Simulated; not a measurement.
# The cost of calculations on ScF

ScF has 2 atoms, and is taken here as neutral and with spin multiplicity 3, which need not be its ground state. A geometry optimisation at the PBE0/def2-TZVP level (76 basis functions) finished in 10 s, on 1 thread of an AMD EPYC 9R45 (Zen 5). Every run below took under a minute.

Neighbour distances at the start: Sc–F 2.02 Å. Geometry optimisation, computed with an electronic-structure code. Settings: def2-TZVP (76 functions); unrestricted. PBE0 took 10 s on 1 thread of an AMD EPYC 9R45 (Zen 5). Result: energy −860.32254 hartree, dipole 3.27 D.

Another geometry was used too. Neighbour distances: Sc–F 1.78 Å. Single point with forces, run with an electronic-structure code. Settings: x2c-TZVPPall (95 functions); unrestricted. PBEsol took 7.5 s on 2 threads of an AMD EPYC 7R13 (Zen 3). Result: energy −862.74707 hartree, dipole 2.43 D.

The PBE0/def2-TZVP run was launched with `dft run in.yaml --threads 1 --pin off --events-out ev --progress --plain --max-ram 2176MiB`.

Each time is the wall time of a single run on a shared host, where other jobs can slow it. The times of the program are those of a development build of December 2026. Unless noted, its times include a search for a lower state from other starts. The results hold for the settings shown, and need not be converged.
